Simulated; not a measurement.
# What HF and r²SCAN cost for C6H7OP

C6H7OP (SMILES CC=Pc1ccco1) has 15 atoms, and is taken here as neutral and with spin multiplicity 1. A run at the r²SCAN-D4/def2-SVP level (151 basis functions) needed 2.2 s, on 4 threads of an Arm Neoverse V1. Every run below took under ten seconds.

Neighbour distances: C–P 1.68 to 1.81 Å, C–O 1.34 to 1.35 Å, C–C 1.36 to 1.49 Å, C–H 1.07 to 1.09 Å. Single points, run with an electronic-structure code. Each one ran with 4 threads of an Arm Neoverse V1.

| Method | Basis | Energy (hartree) | Wall time | Notes |
| --- | --- | --- | --- | --- |
| r²SCAN-D4 | def2-SVP (151 functions) | −648.84257 | 2.2 s | no search from other starts |
| HF | STO-3G (51 functions) | −639.19170 | 0.22 s |  |

No ratio is drawn from the two times, since the runs differ in settings.

The r²SCAN-D4/def2-SVP run was launched with `dft run input.yaml --threads 4 --pin off --max-ram 7830MiB --events-out events.jsonl --progress --plain --runs-dir runs`.

Times are wall-clock times, each measured once on a shared host, where other jobs can slow it. The times of the program are those of a development build of December 2026. Unless noted, its times include a search for a lower state from other starts. The results hold for the settings shown, and need not be converged.
